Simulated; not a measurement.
# What PBE and r²SCAN cost for Mo5Si2

The system is a crystal of composition Mo5Si2. A run at the r²SCAN level (14 atoms, 8×8×8 k mesh) needed 2.2 min, on 1 thread of an Arm Neoverse V2. Every run below took under ten minutes.

Cell: 14 atoms, space group I4/mcm, edges of 7.112 Å, angles of 96.7°, 96.7° and 140.1°, 15.49 Å³ per atom. Single points with forces and stress, computed with an electronic-structure code. Settings: an 8×8×8 k mesh; no spin polarisation. Each one ran with 1 thread of an Arm Neoverse V2.
- PBE (plane waves to 420 eV with PAW; also bands on a path, DOS, populations and fields on a grid): 4.9 min; no gap, pressure 0.0 GPa, largest force 0.000 eV/Å
- r²SCAN (plane waves to 500 eV with PAW): 2.2 min; no gap, pressure −2.9 GPa, largest force 0.142 eV/Å

No ratio is drawn from the two times, since the runs differ in settings.

The r²SCAN run was launched with `dft run input.yaml --threads 1 --pin off --max-ram 2560MiB --backend cpu --events-out ev --progress --plain --runs-dir out`.

Each time is the wall time of a single run on a shared host, where other jobs can slow it. The program was a development build of December 2026, and later builds may differ in speed. Results belong to these settings; their convergence is not shown here.
